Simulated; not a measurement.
# C3H3Si at 2 levels of theory: results, times and hardware

C3H3Si (SMILES [CH][CH].[C][SiH]) has 7 atoms, and is taken here as neutral and with spin multiplicity 2. A run at the r²SCAN-D4/def2-SVP level (75 basis functions) took 4.5 s, on 2 threads of an Intel Xeon at 2.5 GHz (Skylake/Cascade Lake). Every run below took under ten seconds.

Neighbour distances: Si–C 1.70 Å, C–C 1.19 Å, Si–H 1.46 Å, C–H 1.05 Å. No bond of normal length joins CHSi and C2H2, which come within 3.12 Å. Single points, computed with an electronic-structure code. Settings: unrestricted. Each one ran with 2 threads of an Intel Xeon at 2.5 GHz (Skylake/Cascade Lake).

| Method | Basis | Energy (hartree) | Wall time | Notes |
| --- | --- | --- | --- | --- |
| r²SCAN-D4 | def2-SVP (75 functions) | −404.99168 | 4.5 s | no search from other starts |
| HF | STO-3G (27 functions) | −399.13470 | 3.9 s |  |

No ratio is drawn from the two times, since the runs differ in settings. ⟨S²⟩ of the unrestricted determinant reaches 1.56, against 0.75 for a pure spin state.

The r²SCAN-D4/def2-SVP run was launched with `dft run input.yaml --threads 2 --pin off --max-ram 4350MiB --events-out events.jsonl --progress --plain --runs-dir runs`.

Times are wall-clock times, each measured once on a host shared with other jobs, which makes it rough. The times of the program are those of a development build of December 2026. Unless noted, its times include a search for a lower state from other starts. The results hold for the settings shown, and need not be converged.
